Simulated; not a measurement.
# The cost of calculations on Al2H6

Al2H6 has 8 atoms, and is taken here with a charge of +1 and with spin multiplicity 2. A run at the PBE0-D4/def2-TZVP level (110 basis functions) finished in 0.95 s, on 4 threads of an Arm Neoverse V1, building on an earlier run. Every run below took under ten seconds.

Neighbour distances: Al–Al 2.61 Å, Al–H 1.56 to 1.86 Å, H–H 0.77 Å. No bond of normal length joins Al2H4 and H2, which come within 2.07 Å. Single points, computed with an electronic-structure code. Settings: def2-TZVP (110 functions); unrestricted; no search from other starts; started from an earlier run. Each run used 4 threads of an Arm Neoverse V1.
- PBE-D4: 1.1 s; energy −487.83714 hartree
- PBE0-D4: 0.95 s; energy −487.88889 hartree

No cost ratio is given, because of a start from an earlier run.

The PBE0-D4 run was launched with `dft run in.yaml --threads 4 --pin off --events-out ev --progress --plain --max-ram 3916MiB`.

Each time is the wall time of a single run on a shared host, where other jobs can slow it. The program was a development build of December 2026, and later builds may differ in speed. Results belong to these settings; their convergence is not shown here.
